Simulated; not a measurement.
# Timings for Sn2As4Te: PBE and r²SCAN

The system is a crystal of composition Sn2As4Te. A run at the r²SCAN level (7 atoms, 12×12×12 k mesh) took 2.9 min, on 1 thread of an Intel Xeon Platinum 8488C (Sapphire Rapids). Every run below took under five minutes.

Starting cell: 7 atoms, space group R-3m, edges of 13.297 Å, angles of 17.1°, 25.29 Å³ per atom. Relaxation of cell and atoms, computed with an electronic-structure code. Settings: plane waves to 420 eV with PAW; a 5×5×5 k mesh; no spin polarisation. PBE took 85 s on 1 thread of an Intel Xeon Platinum 8488C (Sapphire Rapids). Result: relaxed volume 24.47 Å³/atom, no gap.

Another cell: 7 atoms, space group R-3m, edges of 12.108 Å, angles of 19.4°, 24.39 Å³ per atom. Single point with forces and stress, run with an electronic-structure code. Settings: plane waves to 500 eV with PAW; a 12×12×12 k mesh; no spin polarisation. r²SCAN took 2.9 min on 1 thread of an Intel Xeon Platinum 8488C (Sapphire Rapids). Result: no gap, pressure −1.7 GPa, largest force 0.187 eV/Å.

The r²SCAN run was launched with `dft run input.yaml --threads 1 --pin off --max-ram 2560MiB --backend cpu --events-out ev --progress --plain --runs-dir out`.

Times are wall-clock times, each measured once on a host shared with other jobs, which makes it rough. The program was a development build of December 2026, and later builds may differ in speed. Results belong to these settings; their convergence is not shown here.
